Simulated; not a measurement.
# Timings for ScAgTe2: r²SCAN and HSE06

The system is a crystal of composition ScAgTe2. A run at the HSE06 level (4 atoms, 4×4×2 k mesh) needed 36 s, on 4 threads of an Arm Neoverse N1.

Cell: 4 atoms, space group P4/mmm, edges of 4.206, 4.206 and 5.889 Å, angles of 90°, 26.04 Å³ per atom. Single points with forces and stress, computed with an electronic-structure code. Settings: no spin polarisation. Hardware for each run: 4 threads of an Arm Neoverse N1.
- r²SCAN (plane waves to 500 eV with PAW; 4×4×4 mesh): 6.3 s; no gap, pressure 0.1 GPa
- HSE06 (plane waves to 420 eV with PAW; 4×4×2 mesh; also fields on a grid): 36 s; no gap, pressure 0.4 GPa

No cost ratio is given, since the runs differ in settings.

The HSE06 run was launched with `dft run input.yaml --threads 4 --pin off --max-ram 3686MiB --backend cpu --events-out ev --progress --plain --runs-dir out`.

Times are wall-clock times, each measured once on a host shared with other jobs, which makes it rough. The times of the program are those of a development build of December 2026. The 4×4×2 mesh is coarse, and a denser one would cost more. The results hold for the settings shown, and need not be converged.
